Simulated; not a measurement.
# Timings for C2H5FS2: PBE, CCSD(T) and more

C2H5FS2 (SMILES CSSCF) has 10 atoms, and is taken here as neutral and with spin multiplicity 1. A run at the CCSD(T)/def2-TZVPP level (247 basis functions) finished in 2.9 min, on 4 threads of an Arm Neoverse V1. Every run below took under five minutes.

Neighbour distances: S–S 2.03 Å, C–S 1.79 to 1.80 Å, C–F 1.38 Å, C–H 1.09 Å. Single points, computed with an electronic-structure code. Each run used 4 threads of an Arm Neoverse V1.

| Method | Basis | Energy (hartree) | Correlation energy (hartree) | HOMO–LUMO gap (eV) | Dipole (D) | Wall time | Notes |
| --- | --- | --- | --- | --- | --- | --- | --- |
| PBE-D4 | def2-TZVPP (247 functions) | −975.01711 | – | 4.32 | 0.50 | 2.7 s | also forces |
| r²SCAN-D4 | def2-TZVPP (247 functions) | −975.40795 | – | 4.79 | 0.54 | 5.5 s | also forces |
| PBE0-D4 | def2-TZVPP (247 functions) | −975.08886 | – | 6.54 | – | 3.6 s |  |
| ωB97M-V | def2-TZVPP (247 functions) | −975.43792 | – | 10.78 | 0.44 | 12 s | also forces |
| ωB97X-V | def2-TZVPP (247 functions) | −975.37207 | – | 11.10 | – | 8.0 s |  |
| B2PLYP | def2-TZVPP (247 functions) | −975.16570 | – | – | – | 6.0 s | 13 frozen orbitals |
| MP2 | def2-QZVPP (461 functions) | −974.29600 | −1.02567 | – | – | 23 s | 13 frozen orbitals |
| CCSD(T) | def2-TZVPP (247 functions) | −974.27648 | −1.03702 | – | – | 2.9 min | 13 frozen orbitals |

On like hardware and at like settings, r²SCAN-D4/def2-TZVPP took about 2.0 times as long as PBE-D4/def2-TZVPP, and ωB97M-V/def2-TZVPP about 4.4 times. No ratio to PBE-D4/def2-TZVPP is drawn for the other higher levels, since the runs differ in settings.

The CCSD(T)/def2-TZVPP run was launched with `dft run in.yaml --threads 4 --pin off --events-out ev --progress --plain --max-ram 10444MiB`.

Each time is the wall time of a single run on a shared host, where other jobs can slow it. The times of the program are those of a development build of December 2026. Unless noted, its times include a search for a lower state from other starts. Results belong to these settings; their convergence is not shown here.
